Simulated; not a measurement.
C6H18N3STa: results and run times by method

C6H18N3STa has 29 atoms, and is taken here as neutral and with spin multiplicity 1. A run at the CCSD(T)/def2-SVP level (266 basis functions) needed 15 s, on one NVIDIA H100 GPU and 2 threads of an AMD EPYC 7R13 (Zen 3), building on an earlier run. Every run below took under a minute.

Neighbour distances include: Ta–S 2.21 Å, Ta–N 2.00 Å, Ta–C 3.02 to 3.03 Å, C–N 1.45 to 1.46 Å. Single points, run with an electronic-structure code. Settings: no search from other starts; core potential; started from an earlier run. Each run used one NVIDIA H100 GPU and 2 threads of an AMD EPYC 7R13 (Zen 3).

Method     Basis                      Energy (hartree)  Correlation energy (hartree)  HOMO–LUMO gap (eV)  Wall time  Notes
PBE-D4     def2-SVP (266 functions)   −858.01550        –                             3.57                11 s
r²SCAN-D4  def2-TZVP (464 functions)  −859.02085        –                             3.88                8.0 s      density fitting
HF         def2-TZVP (464 functions)  −855.22448        –                             11.90               10 s       density fitting
B3LYP-D4   def2-TZVP (464 functions)  −859.33995        –                             5.12                6.5 s      density fitting
PBE0-D4    def2-SVP (266 functions)   −858.04741        –                             5.55                9.5 s
MP2        def2-TZVP (464 functions)  −857.43141        −2.20679                      –                   6.0 s      14 frozen orbitals
RPA@PBE    def2-TZVP (464 functions)  −858.59204        −3.51057                      –                   7.0 s      14 frozen orbitals
CCSD(T)    def2-SVP (266 functions)   −856.62903        −1.99377                      –                   15 s       14 frozen orbitals

No ratio to PBE-D4/def2-SVP is drawn for the higher levels, because of different settings or a start from an earlier run.

The CCSD(T)/def2-SVP run was launched with:
    dft run in.yaml --threads 2 --pin off --events-out ev --progress --plain --max-ram 32768MiB --backend cuda --devices 0, --max-vram 18GiB

Times are wall-clock times, each measured once on a shared host, where other jobs can slow it. Other jobs may have used the GPU too. The program was a development build of December 2026, and later builds may differ in speed. The results hold for the settings shown, and need not be converged.
